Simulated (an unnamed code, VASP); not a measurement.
ZnGa17N18: results and run times by method

The system is a supercell of composition ZnGa17N18. A relaxation of the atoms at the r²SCAN level (36 atoms, 2×2×2 shifted k mesh) took 6.9 min in the unnamed code, on 8 threads of an Intel Xeon at 2.5 GHz (Skylake/Cascade Lake).

Starting cell: 36 atoms, edges of 7.567 Å, angles of 78.2°, 11.37 Å³ per atom. Relaxation of the atoms, computed with the unnamed code. Further output: populations and fields on a grid. Settings: plane waves to 500 eV with PAW; a 2×2×2 shifted k mesh; spin-polarised. r²SCAN took 6.9 min on 8 threads of an Intel Xeon at 2.5 GHz (Skylake/Cascade Lake). Result: no gap, net moment 1.00 μB.

Another structure of this composition: 36 atoms, edges of 7.497 Å, angles of 78.2°, 11.05 Å³ per atom. Single point with forces, stress, populations and fields on a grid, computed with VASP 6.6.1. Settings: plane waves to 520 eV with PAW (Ga_d, N, Zn); a 2×2×2 shifted k mesh; spin-polarised; LDA. Result: no gap, pressure 1.4 GPa, largest force 0.006 eV/Å.

The r²SCAN run was launched with:
    dft run input.yaml --threads 8 --pin off --max-ram 20480MiB --backend cpu --events-out ev --progress --plain --runs-dir out

Times are wall-clock times, each measured once on a shared host, where other jobs can slow it. The unnamed code was a development build of December 2026, and later builds may differ in speed. With spin, its times can include a search for a lower state. Some runs may not have reached the lowest state. The results hold for the settings shown, and need not be converged.
